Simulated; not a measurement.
Timings for NSO2F: PBE0 and CCSD(T)

NSO2F (SMILES N#[O+].[O-]SF) has 5 atoms, and is taken here as neutral and with spin multiplicity 1. A run at the CCSD(T)/def2-TZVP level (161 basis functions) needed 56 s, on 2 threads of an Arm Neoverse V1. Every run below took under a minute.

Neighbour distances: S–F 1.68 Å, S–O 1.47 Å, N–O 1.14 Å. No bond of normal length joins SOF and NO, which come within 2.22 Å. Single points, computed with an electronic-structure code. Hardware for each run: 2 threads of an Arm Neoverse V1.

Method   Basis                       Energy (hartree)  Correlation energy (hartree)  HOMO–LUMO gap (eV)  Dipole (D)  Wall time  Notes
PBE0     def2-TZVPD (203 functions)  −702.82210        –                             3.43                2.18        4.8 s      also forces
CCSD(T)  def2-TZVP (161 functions)   −702.29097        −1.17822                      –                   –           56 s       9 frozen orbitals

No cost ratio is given, since the runs differ in settings.

The CCSD(T)/def2-TZVP run was launched with:
    dft run input.yaml --threads 2 --pin off --max-ram 4350MiB --events-out events.jsonl --progress --plain --runs-dir runs

Times are wall-clock times, each measured once on a shared host, where other jobs can slow it. The program was a development build of December 2026, and later builds may differ in speed. Unless noted, its times include a search for a lower state from other starts. The results hold for the settings shown, and need not be converged.
